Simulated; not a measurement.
The cost of calculations on C4H7BF2O

C4H7BF2O (SMILES C=C(CB(F)F)OC) has 15 atoms, and is taken here as neutral and with spin multiplicity 1. A run at the r²SCAN-D4/def2-SVP level (147 basis functions) took 3.3 s, on 4 threads of an Arm Neoverse N1. Every run below took under ten seconds.

Neighbour distances include: C–O 1.36 to 1.41 Å, B–F 1.31 to 1.32 Å, C–C 1.33 to 1.52 Å, B–C 1.58 Å. Single points, run with an electronic-structure code. Each one ran with 4 threads of an Arm Neoverse N1.

Method     Basis                     Energy (hartree)  Wall time  Notes
r²SCAN-D4  def2-SVP (147 functions)  −455.92151        3.3 s      no search from other starts
HF         STO-3G (47 functions)     −448.08489        0.30 s

No ratio is drawn from the two times, since the runs differ in settings.

The r²SCAN-D4/def2-SVP run was launched with:
    dft run input.yaml --threads 4 --pin off --max-ram 7830MiB --events-out events.jsonl --progress --plain --runs-dir runs

Times are wall-clock times, each measured once on a shared host, where other jobs can slow it. The times of the program are those of a development build of December 2026. Unless noted, its times include a search for a lower state from other starts. The results hold for the settings shown, and need not be converged.
